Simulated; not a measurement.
# Timings for CH5BClNSi: BLYP, MP2 and more

CH5BClNSi (SMILES BCl.N#C[SiH3]) has 10 atoms, and is taken here as neutral and with spin multiplicity 1. A run at the MP2/def2-SVPD level (151 basis functions) finished in 15 s, on 1 thread of an Intel Xeon at 2.5 GHz (Skylake/Cascade Lake). Every run below took under a minute.

Neighbour distances include: B–Cl 1.68 Å, Si–C 1.87 Å, C–N 1.15 Å, Si–H 1.46 Å. No bond of normal length joins BH2Cl and CH3NSi, which come within 2.76 Å. Single points, computed with an electronic-structure code. Hardware for each run: 1 thread of an Intel Xeon at 2.5 GHz (Skylake/Cascade Lake).

| Method | Basis | Energy (hartree) | Correlation energy (hartree) | Wall time | Notes |
| --- | --- | --- | --- | --- | --- |
| BLYP-D3(BJ) | cc-pVTZ (228 functions) | −870.43563 | – | 12 s |  |
| SVWN5 | cc-pVTZ (228 functions) | −866.69890 | – | 7.8 s |  |
| HF | cc-pVTZ (228 functions) | −868.42963 | – | 10 s |  |
| MP2 | def2-SVPD (151 functions) | −868.67281 | −0.63724 | 15 s | 13 frozen orbitals |

No ratio to BLYP-D3(BJ)/cc-pVTZ is drawn for MP2/def2-SVPD, since the runs differ in settings.

The MP2/def2-SVPD run was launched with `dft run run.yaml --threads 1 --pin off --max-ram 2610MiB --events-out events.jsonl --progress --plain --runs-dir runs`.

Times are wall-clock times, each measured once on a shared host, where other jobs can slow it. The times of the program are those of a development build of December 2026. Unless noted, its times include a search for a lower state from other starts. The results hold for the settings shown, and need not be converged.
